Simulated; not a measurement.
CH3BS at 8 levels of theory: results, times and hardware

CH3BS has 6 atoms, and is taken here with a charge of +1 and with spin multiplicity 2. A run at the CCSD(T)/def2-TZVPP level (146 basis functions) needed 18 s, on 2 threads of an Intel Xeon 6975P-C (Granite Rapids). Every run below took under a minute.

Neighbour distances include: C–S 1.62 Å, B–S 2.17 Å, B–C 1.53 Å, C–H 1.09 Å. Single points, computed with an electronic-structure code. Settings: unrestricted. Each run used 2 threads of an Intel Xeon 6975P-C (Granite Rapids).

Method     Basis                       Energy (hartree)  Correlation energy (hartree)  Wall time  Notes
PBE-D4     def2-TZVPP (146 functions)  −462.30680        –                             1.9 s
r²SCAN-D4  def2-TZVPP (146 functions)  −462.50146        –                             3.2 s
B3LYP-D4   def2-TZVPP (146 functions)  −462.59906        –                             2.1 s
PBE0-D4    def2-TZVPP (146 functions)  −462.34446        –                             1.9 s
ωB97M-V    def2-TZVPP (146 functions)  −462.50977        –                             10 s
B2PLYP     def2-TZVPP (146 functions)  −462.37843        –                             3.5 s      7 frozen orbitals
MP2        def2-QZVPP (274 functions)  −461.91272        −0.41386                      16 s       7 frozen orbitals
CCSD(T)    def2-TZVPP (146 functions)  −461.93595        −0.45131                      18 s       7 frozen orbitals

No ratio to PBE-D4/def2-TZVPP is drawn for the higher levels, because of different settings or searches for a lower state.

The CCSD(T)/def2-TZVPP run was launched with:
    dft run in.yaml --threads 2 --pin off --events-out ev --progress --plain --max-ram 4352MiB

Times are wall-clock times, each measured once on a shared host, where other jobs can slow it. The program was a development build of December 2026, and later builds may differ in speed. Unless noted, its times include a search for a lower state from other starts. Results belong to these settings; their convergence is not shown here.
